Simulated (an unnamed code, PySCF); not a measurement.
# C3H4F2O2S at 6 levels of theory: results, times and hardware

C3H4F2O2S (SMILES O=S1(=O)CC(F)C1F) has 12 atoms, and is taken here as neutral and with spin multiplicity 1. A run at the CCSD(T)/def2-SVP level (136 basis functions) took 32 s in the unnamed code, on 4 threads of an Arm Neoverse V1.

Neighbour distances include: S–O 1.43 Å, C–S 1.84 to 1.87 Å, C–F 1.35 to 1.37 Å, C–C 1.53 to 1.54 Å. NMR calculations with field gradients, run with PySCF 2.14.0 (with in-house routines). Settings: density fitting. Each one ran with 1 thread of an Arm Neoverse N1.
- LDA (pcSseg-1, 163 functions): mean C shielding 79.4 ppm, mean H shielding 26.04 ppm, HOMO–LUMO gap 5.94 eV
- PBE0 (pcSseg-1, 163 functions; also fields on a grid): mean C shielding 90.3 ppm, mean H shielding 26.66 ppm, HOMO–LUMO gap 8.47 eV
- ωB97X-D (IGLO-II, 213 functions; continuum solvent, acetonitrile): mean C shielding 91.3 ppm, mean H shielding 26.82 ppm, HOMO–LUMO gap 12.41 eV

No ratio to LDA/pcSseg-1 is drawn for PBE0/pcSseg-1 or ωB97X-D/IGLO-II, since the runs differ in settings.

Another geometry was used too. Neighbour distances include: S–O 1.46 Å, C–S 1.84 to 1.87 Å, C–F 1.35 to 1.37 Å, C–C 1.54 Å. Single points, run with the unnamed code. Hardware for each run: 4 threads of an Arm Neoverse V1.
- MP2 (def2-TZVPP, 315 functions; 12 frozen orbitals): 7.8 s; energy −863.83862 hartree, correlation energy −1.64976 hartree
- CCSD(T) (def2-SVP, 136 functions; 12 frozen orbitals): 32 s; energy −862.77727 hartree, correlation energy −1.35849 hartree

No ratio is drawn from the two times, since the runs differ in settings.

Neighbour distances include: S–O 1.43 Å, C–S 1.84 to 1.87 Å, C–F 1.35 to 1.37 Å, C–C 1.53 to 1.54 Å. Single point, run with the unnamed code. Settings: def2-SVP (136 functions); no search from other starts. r²SCAN-D4 took 2.0 s on 4 threads of an Arm Neoverse V1. Result: energy −864.20898 hartree.

The CCSD(T)/def2-SVP run was launched with `dft run input.yaml --threads 4 --pin off --max-ram 7830MiB --events-out events.jsonl --progress --plain --runs-dir runs`.

Each time is the wall time of a single run on a host shared with other jobs, which makes it rough. The times of the unnamed code are those of a development build of December 2026. Unless noted, its times include a search for a lower state from other starts. Results belong to these settings; their convergence is not shown here.
